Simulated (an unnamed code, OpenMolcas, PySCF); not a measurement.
# C2H: results and run times by method

C2H has 3 atoms, and is taken here as neutral and with spin multiplicity 4, which need not be its ground state. A run at the CCSD(T)/def2-QZVPP level (144 basis functions) needed 9.5 s in the unnamed code, on one NVIDIA H100 GPU and 1 thread of an AMD EPYC 7R13 (Zen 3).

Neighbour distances: C–C 1.20 Å, C–H 1.07 Å. Single points, computed with the unnamed code.

| Method | Basis | Energy (hartree) | Correlation energy (hartree) | Wall time | Hardware | Notes |
| --- | --- | --- | --- | --- | --- | --- |
| PBE | cc-pVTZ (74 functions) | −76.32646 | – | 3.1 s | 1 thread, AMD EPYC 7R13 (Zen 3) | unrestricted |
| r²SCAN | cc-pVTZ (74 functions) | −76.39672 | – | 3.0 s | 1 thread, AMD EPYC 7R13 (Zen 3) | unrestricted |
| HF | cc-pVTZ (74 functions) | −76.01536 | – | 0.64 s | 1 thread, AMD EPYC 7R13 (Zen 3) | unrestricted |
| B3LYP | cc-pVTZ (74 functions) | −76.43416 | – | 3.1 s | 1 thread, AMD EPYC 7R13 (Zen 3) | unrestricted |
| PBE0 | cc-pVTZ (74 functions) | −76.33805 | – | 2.2 s | 1 thread, AMD EPYC 7R13 (Zen 3) | unrestricted |
| ωB97M-V | cc-pVTZ (74 functions) | −76.39290 | – | 8.0 s | 1 thread, AMD EPYC 7R13 (Zen 3) | unrestricted |
| B2PLYP | cc-pVTZ (74 functions) | −76.35996 | – | 2.4 s | 1 thread, AMD EPYC 7R13 (Zen 3) | 2 frozen orbitals; unrestricted |
| RPA@PBE | cc-pVTZ (74 functions) | −76.39354 | −0.39367 | 4.9 s | 1 thread, AMD EPYC 7R13 (Zen 3) | 2 frozen orbitals; unrestricted |
| CCSD(T) | cc-pVTZ (74 functions) | −76.26305 | −0.24768 | 6.0 s | 1 thread, AMD EPYC 7R13 (Zen 3) | 2 frozen orbitals; unrestricted |
| CCSD(T) | def2-QZVPP (144 functions) | −76.28308 | −0.26084 | 9.5 s | 1 × NVIDIA H100 + 1 thread, AMD EPYC 7R13 (Zen 3) | 2 frozen orbitals; unrestricted |
| full CI | 6-31G (20 functions) | −76.10959 | – | 42 s | 1 thread, Arm Neoverse V2 | 2 frozen orbitals; restricted open-shell |

No ratio to PBE/cc-pVTZ is drawn for the higher levels, because of different hardware or settings or searches for a lower state.

Neighbour distances: C–C 1.20 Å, C–H 1.07 Å. Single points, computed with PySCF 2.14.0. Settings: STO-3G (11 functions); unrestricted. Each run used 1 thread of an Arm Neoverse V1.

| Method | Energy (hartree) | Correlation energy (hartree) | Dipole (D) | Notes |
| --- | --- | --- | --- | --- |
| PBE | −75.28973 | – | 0.24 |  |
| r²SCAN | −75.36731 | – | 0.20 |  |
| B3LYP | −75.35757 | – | 0.23 |  |
| B2PLYP | −75.23937 | – | – | 2 frozen orbitals |
| MP2 | −74.99982 | −0.04992 | – | 2 frozen orbitals |
| CCSD(T) | −75.03581 | −0.08591 | – | 2 frozen orbitals |
| CCSDT | −75.03934 | −0.08944 | – | 2 frozen orbitals |

No ratio to PBE is drawn for the higher levels, because of a very short run. CCSDT lies 3.53 millihartree below CCSD(T).

The geometry is the same as just above. Single points, run with OpenMolcas 26.06. Settings: STO-3G (11 functions). Each one ran with 1 thread of an Intel Xeon Platinum 8175M (Skylake).

| Method | Energy (hartree) | Dipole (D) | Notes |
| --- | --- | --- | --- |
| PBE | −75.28973 | 0.24 | unrestricted |
| r²SCAN | −75.36730 | 0.20 | unrestricted |
| HF | −74.99321 | 0.16 | unrestricted |
| B3LYP | −75.39340 | 0.24 | unrestricted |
| CCSD(T) | −75.11578 | – | 2 frozen orbitals; restricted open-shell |

The CCSD(T)/def2-QZVPP run was launched with `dft run in.yaml --threads 1 --pin off --events-out ev --progress --plain --max-ram 24576MiB --backend cuda --devices 0, --max-vram 18GiB`.

Times are wall-clock times, each measured once on a host shared with other jobs, which makes it rough. Other jobs may have used the GPU too. The unnamed code was a development build of December 2026, and later builds may differ in speed. Unless noted, its times include a search for a lower state from other starts. Results belong to these settings; their convergence is not shown here.
